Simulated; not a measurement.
# Timings for B3GeN3H7F: r²SCAN, CCSD(T) and more

B3GeN3H7F (SMILES FB1NBN[B]([GeH3])N1) has 15 atoms, and is taken here as neutral and with spin multiplicity 1. A run at the CCSD(T)/def2-SVP level (165 basis functions) took 4.8 min, on 2 threads of an Intel Xeon at 2.5 GHz (Skylake/Cascade Lake). Every run below took under five minutes.

Neighbour distances include: B–Ge 2.08 Å, B–F 1.34 Å, B–N 1.43 Å, Ge–H 1.55 Å. Single points, run with an electronic-structure code. Hardware for each run: 2 threads of an Intel Xeon at 2.5 GHz (Skylake/Cascade Lake).
- MP2 (def2-TZVPP, 363 functions; 16 frozen orbitals): 71 s; energy −2418.15304 hartree, correlation energy −1.40321 hartree
- CCSD(T) (def2-SVP, 165 functions; 16 frozen orbitals): 4.8 min; energy −2417.32408 hartree, correlation energy −1.23062 hartree

No cost ratio is given, since the runs differ in settings.

Another geometry was used too. Neighbour distances include: B–Ge 2.01 Å, B–F 1.34 Å, B–N 1.41 to 1.42 Å, Ge–H 1.50 Å. Single point, run with an electronic-structure code. Settings: def2-SVP (165 functions); no search from other starts. r²SCAN-D4 took 11 s on 2 threads of an Intel Xeon at 2.5 GHz (Skylake/Cascade Lake). Result: energy −2419.47601 hartree, HOMO–LUMO gap 6.29 eV.

The CCSD(T)/def2-SVP run was launched with `dft run input.yaml --threads 2 --pin off --max-ram 5220MiB --events-out events.jsonl --progress --plain --runs-dir runs`.

Times are wall-clock times, each measured once on a shared host, where other jobs can slow it. The program was a development build of December 2026, and later builds may differ in speed. Unless noted, its times include a search for a lower state from other starts. The results hold for the settings shown, and need not be converged.
